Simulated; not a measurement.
# The cost of calculations on C2H3BrCuF

C2H3BrCuF (SMILES FC(Br)[CH2][Cu]) has 8 atoms, and is taken here as neutral and with spin multiplicity 1. A run at the r²SCAN-D4/def2-SVP level (120 basis functions) took 3.3 s, on 2 threads of an Arm Neoverse V1. Every run below took under ten seconds.

Neighbour distances include: C–Br 1.98 Å, Cu–C 1.98 Å, C–F 1.36 Å, C–C 1.51 Å. Single points, run with an electronic-structure code. Each one ran with 2 threads of an Arm Neoverse V1.

| Method | Basis | Energy (hartree) | Wall time | Notes |
| --- | --- | --- | --- | --- |
| r²SCAN-D4 | def2-SVP (120 functions) | −4391.71079 | 3.3 s | no search from other starts |
| HF | STO-3G (54 functions) | −4339.56244 | 4.5 s |  |

No ratio is drawn from the two times, since the runs differ in settings.

The r²SCAN-D4/def2-SVP run was launched with `dft run input.yaml --threads 2 --pin off --max-ram 4350MiB --events-out events.jsonl --progress --plain --runs-dir runs`.

Each time is the wall time of a single run on a host shared with other jobs, which makes it rough. The times of the program are those of a development build of December 2026. Unless noted, its times include a search for a lower state from other starts. The results hold for the settings shown, and need not be converged.
